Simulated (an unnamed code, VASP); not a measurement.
# The cost of calculations on Co4Si8

The system is a slab of composition Co4Si8.

Starting cell: 12 atoms, edges of 3.840, 3.840 and 23.808 Å, angles of 90°, 90° and 120°. Relaxations of the atoms, run with VASP 6.6.1. Settings: plane waves to 520 eV with PAW (Co, Si); no spin polarisation.

| Method | k mesh | Gap (eV) | Wall time | Hardware |
| --- | --- | --- | --- | --- |
| LDA | 18×18×1 | none | 1.7 h | 1 MPI rank, AMD EPYC (Zen 5) |
| PBE | 13×13×1 | none | 29 min | 2 MPI ranks, Intel Xeon 6975P-C (Granite Rapids) |

No ratio is drawn from the two times, since the runs differ in hardware and settings.

Another structure of this composition: 12 atoms, edges of 3.601, 6.311 and 26.250 Å, angles of 90°. Single point with forces, run with the unnamed code. Settings: plane waves to 500 eV with PAW (an earlier set); a 12×6×1 k mesh; no spin polarisation; r²SCAN+rVV10. Result: no gap, largest force 0.470 eV/Å.

Times are wall-clock times, each measured once on a host shared with other jobs, which makes it rough. The unnamed code was a development build of December 2026. The results hold for the settings shown, and need not be converged.
